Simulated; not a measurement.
# AlSiH2OF at 3 levels of theory: results, times and hardware

AlSiH2OF (SMILES F[Si][O][AlH2]) has 6 atoms, and is taken here as neutral and with spin multiplicity 1. A run at the CCSD(T)/def2-TZVP level (148 basis functions) took 48 s, on 1 thread of an Intel Xeon at 2.5 GHz (Skylake/Cascade Lake).

Neighbour distances: Si–F 1.65 Å, Si–O 1.64 Å, Al–O 1.73 Å, Al–H 1.58 Å. Single points, computed with an electronic-structure code. Each run used 1 thread of an Intel Xeon at 2.5 GHz (Skylake/Cascade Lake).
- PBE0 (def2-TZVPD, 184 functions; also forces): 13 s; energy −707.99627 hartree, HOMO–LUMO gap 5.97 eV, dipole 1.71 D
- CCSD(T) (def2-TZVP, 148 functions; 12 frozen orbitals): 48 s; energy −707.25079 hartree, correlation energy −0.69995 hartree

No ratio is drawn from the two times, since the runs differ in settings.

Another geometry was used too. Neighbour distances: Si–F 1.63 Å, Si–O 1.62 Å, Al–O 1.66 Å, Al–H 1.54 Å. Single point, run with an electronic-structure code. Settings: def2-SVP (74 functions); no search from other starts. r²SCAN-D4 took 2.3 s on 1 thread of an Intel Xeon at 2.5 GHz (Skylake/Cascade Lake). Result: energy −707.85884 hartree.

The CCSD(T)/def2-TZVP run was launched with `dft run input.yaml --threads 1 --pin off --max-ram 2610MiB --events-out events.jsonl --progress --plain --runs-dir runs`.

Each time is the wall time of a single run on a host shared with other jobs, which makes it rough. The program was a development build of December 2026, and later builds may differ in speed. Unless noted, its times include a search for a lower state from other starts. The results hold for the settings shown, and need not be converged.
